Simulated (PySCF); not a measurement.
# The cost of calculations on C4H5AsN2

C4H5AsN2 (SMILES N#CC[AsH]CC#N) has 12 atoms, and is taken here as neutral and with spin multiplicity 1. A TDDFT calculation at the PBE0/def2-SVPD level (198 basis functions) took 34 s in PySCF, on 1 thread of an Arm Neoverse V1. Every run below took under a minute.

Neighbour distances include: C–As 2.01 Å, C–N 1.14 Å, C–C 1.43 Å, As–H 1.51 Å. TDDFT calculations with polarisability, computed with PySCF 2.14.0 (with in-house routines). Settings: def2-SVPD (198 functions); density fitting. Each one ran with 1 thread of an Arm Neoverse V1.

| Method | Lowest singlet excitation (eV) | HOMO–LUMO gap (eV) | Wall time | Notes |
| --- | --- | --- | --- | --- |
| OLYP | 5.82 | 5.32 | 35 s | 6 singlets and 2 triplets; Tamm–Dancoff |
| PBE0 | 6.17 | 7.26 | 34 s | 6 singlets and 2 triplets |

No ratio is drawn from the two times, since the runs differ in settings.

Times are wall-clock times, each measured once on a host shared with other jobs, which makes it rough. The results hold for the settings shown, and need not be converged.
